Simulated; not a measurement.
# The cost of calculations on CClLi2Si

CClLi2Si (SMILES [Li][C]1[Si][Li]1[Cl]) has 5 atoms, and is taken here as neutral and with spin multiplicity 2. A run at the r²SCAN-D4/def2-SVP level (68 basis functions) took 7.2 s, on 1 thread of an Intel Xeon Platinum 8259CL (Cascade Lake).

Neighbour distances: Si–C 1.75 Å, Li–Cl 2.03 Å, Li–Si 2.60 Å, Li–C 1.87 to 2.20 Å. Single points, run with an electronic-structure code. Settings: unrestricted. Each run used 1 thread of an Intel Xeon Platinum 8259CL (Cascade Lake).
- r²SCAN-D4 (def2-SVP, 68 functions; no search from other starts): 7.2 s; energy −802.43262 hartree
- HF (STO-3G, 33 functions): 1.9 s; energy −792.26128 hartree

No ratio is drawn from the two times, since the runs differ in settings. ⟨S²⟩ of the unrestricted determinant reaches 0.91, against 0.75 for a pure spin state.

The r²SCAN-D4/def2-SVP run was launched with `dft run input.yaml --threads 1 --pin off --max-ram 2610MiB --events-out events.jsonl --progress --plain --runs-dir runs`.

Each time is the wall time of a single run on a shared host, where other jobs can slow it. The times of the program are those of a development build of December 2026. Unless noted, its times include a search for a lower state from other starts. Results belong to these settings; their convergence is not shown here.
